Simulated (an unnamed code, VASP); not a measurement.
# How long does HSE06 take for TiS?

The system is a crystal of composition TiS. A run at the HSE06 level (4 atoms, 5×5×1 k mesh) finished in 4.0 min in VASP, with 1 MPI rank on an Intel Xeon Platinum 8488C (Sapphire Rapids).

Starting cell: 4 atoms, space group P4/nmm, edges of 3.320, 3.320 and 6.430 Å, angles of 90°, 17.72 Å³ per atom. Relaxation of cell and atoms, run with the unnamed code. Settings: plane waves to 420 eV with PAW; a 6×6×4 k mesh; no spin polarisation; PBE. Result: relaxed volume 16.48 Å³/atom, no gap.

Another cell: 4 atoms, space group P4/nmm, edges of 2.799, 2.799 and 8.631 Å, angles of 90°, 16.91 Å³ per atom. Single point with forces and stress, run with VASP 6.6.1. Settings: plane waves to 400 eV with PAW (S, Ti_sv); a 5×5×1 k mesh; no spin polarisation. HSE06 took 4.0 min with 1 MPI rank on an Intel Xeon Platinum 8488C (Sapphire Rapids). Result: no gap, pressure −3.9 GPa, largest force 3.320 eV/Å.

The forces show that the atoms are well away from equilibrium. The time of HSE06 includes a first step with PBE, which took 6.2 s.

Each step of the HSE06 run was launched with `mpirun -np 1 vasp_std > vasp.out`.

Each time is the wall time of a single run on a host shared with other jobs, which makes it rough. The 5×5×1 mesh is coarse, and a denser one would cost more. Results belong to these settings; their convergence is not shown here.
